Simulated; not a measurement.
# The cost of calculations on C3H9NW

C3H9NW has 14 atoms, and is taken here with a charge of −1 and with spin multiplicity 2. A run at the PBE0-D4/def2-TZVPD level (272 basis functions) needed 24 s, on 4 threads of an Arm Neoverse V2. Every run below took under a minute.

Neighbour distances: W–N 1.66 Å, W–C 2.11 Å, C–H 1.10 to 1.11 Å. Single points, run with an electronic-structure code. Settings: def2-TZVPD (272 functions); unrestricted; no search from other starts; core potential. Each one ran with 4 threads of an Arm Neoverse V2.
- PBE-D4 (started from an earlier run): 16 s; energy −241.47837 hartree
- PBE0-D4: 24 s; energy −241.43514 hartree
- r²SCANh-D4 (started from an earlier run): 54 s; energy −241.55465 hartree

No ratio to PBE-D4 is drawn for PBE0-D4 or r²SCANh-D4, because of different settings or a start from an earlier run. The highest filled level lies above zero in at least one run, where the extra charge is then held only by the finite basis.

The PBE0-D4 run was launched with `dft run in.yaml --threads 4 --pin off --events-out ev --progress --plain --max-ram 4787MiB`.

Times are wall-clock times, each measured once on a host shared with other jobs, which makes it rough. The times of the program are those of a development build of December 2026. The results hold for the settings shown, and need not be converged.
